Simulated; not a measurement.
# How long does PBE0 take for C2H6ClFSi?

C2H6ClFSi has 11 atoms, and is taken here with a charge of −1 and with spin multiplicity 2. A run at the PBE0/def2-TZVPD level (257 basis functions) needed 6.0 s, on 2 threads of an Intel Xeon 6975P-C (Granite Rapids). Every run below took under a minute.

Neighbour distances: Si–Cl 2.07 Å, Si–F 1.63 Å, Si–C 1.85 Å, C–H 1.10 Å. Single point, run with an electronic-structure code. Settings: def2-TZVPD (257 functions); unrestricted; no search from other starts. PBE0 took 6.0 s on 2 threads of an Intel Xeon 6975P-C (Granite Rapids). Result: energy −929.11451 hartree.

Another geometry was used too. Neighbour distances: Si–Cl 2.13 Å, Si–F 1.58 Å, Si–C 1.80 to 1.84 Å, C–H 0.99 to 1.16 Å. The geometry need not be a minimum. Single point with forces, computed with an electronic-structure code. Settings: def2-TZVPD (257 functions); unrestricted. revPBE0-D3(BJ)-ATM took 18 s on 4 threads of an Arm Neoverse V2. Result: energy −929.36938 hartree.

The PBE0 run was launched with `dft run input.yaml --threads 2 --pin off --max-ram 5220MiB --events-out events.jsonl --progress --plain --runs-dir runs`.

Each time is the wall time of a single run on a host shared with other jobs, which makes it rough. The program was a development build of December 2026, and later builds may differ in speed. Unless noted, its times include a search for a lower state from other starts. Results belong to these settings; their convergence is not shown here.
